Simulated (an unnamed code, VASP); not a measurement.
Mg4Ga4As4Se4 at 3 levels of theory: results, times and hardware

The system is an interface cell of composition Mg4Ga4As4Se4. A run at the HSE06 level (16 atoms, 4×4×2 k mesh) finished in 92 s in the unnamed code, on one NVIDIA H100 GPU and 2 threads of an AMD EPYC 7R13 (Zen 3).

Cell: 16 atoms, edges of 4.198, 5.937 and 16.285 Å, angles of 90°. Single points, run with the unnamed code. Settings: no spin polarisation. Hardware for each run: one NVIDIA H100 GPU and 2 threads of an AMD EPYC 7R13 (Zen 3).

Method  Basis                         k mesh  Gap (eV)  Largest force (eV/Å)  Wall time  Notes
r²SCAN  PAW (an earlier set), 500 eV  6×4×2   1.13      0.035                 26 s       also forces
HSE06   PAW (an earlier set), 420 eV  4×4×2   1.45      –                     92 s

No ratio is drawn from the two times, since the runs differ in settings.

The cell is the same as above. Single points with forces and stress, run with VASP 6.6.1. Settings: a 6×4×2 k mesh; no spin polarisation.

Method  Basis                           Gap (eV)  Largest force (eV/Å)  Hardware                      Notes
PBEsol  PAW (As, Ga_d, Mg, Se), 520 eV  0.60      0.009                 1 MPI rank, AMD EPYC (Zen 5)  also fields on a grid
r²SCAN  PAW (As, Ga_d, Mg, Se), 580 eV  1.11      0.059                 1 MPI rank, Intel Xeon

Each step of the r²SCAN (VASP) run was launched with:
    mpirun -np 1 vasp_std > vasp.out

Each time is the wall time of a single run on a host shared with other jobs, which makes it rough. Other jobs may have used the GPU too. The unnamed code was a development build of December 2026, and later builds may differ in speed. Gaps lie between the cell's highest filled and lowest empty level on the k mesh. The results hold for the settings shown, and need not be converged.
